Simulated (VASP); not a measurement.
# ZrReH at 2 levels of theory: results, times and hardware

The system is a crystal of composition ZrReH. A relaxation of cell and atoms at the r²SCAN level (6 atoms, 5×5×3 k mesh) finished in 31 min in VASP, with 1 MPI rank on an Intel Xeon 6975P-C (Granite Rapids).

Starting cell: 6 atoms, space group P4/nmm, edges of 3.436, 3.436 and 6.643 Å, angles of 90°, 13.07 Å³ per atom. Relaxations of cell and atoms, run with VASP 6.6.1. Settings: plane waves to 600 eV with PAW (H, Re, Zr_sv); a 5×5×3 k mesh; no spin polarisation. Each one ran with 1 MPI rank on an Intel Xeon 6975P-C (Granite Rapids).

| Method | Relaxed volume (Å³/atom) | Gap (eV) | Wall time |
| --- | --- | --- | --- |
| RPBE | 13.49 | none | 6.5 min |
| r²SCAN | 13.19 | none | 31 min |

No ratio is drawn from the two times, because of possibly different numbers of steps. The cell relaxes to 13.19 Å³ per atom with r²SCAN, against 13.49 with RPBE. The time of r²SCAN includes a first step with PBE, which took 16 s.

Each step of the r²SCAN run was launched with `mpirun -np 1 vasp_std > vasp.out`.

Each time is the wall time of a single run on a shared host, where other jobs can slow it. The results hold for the settings shown, and need not be converged.
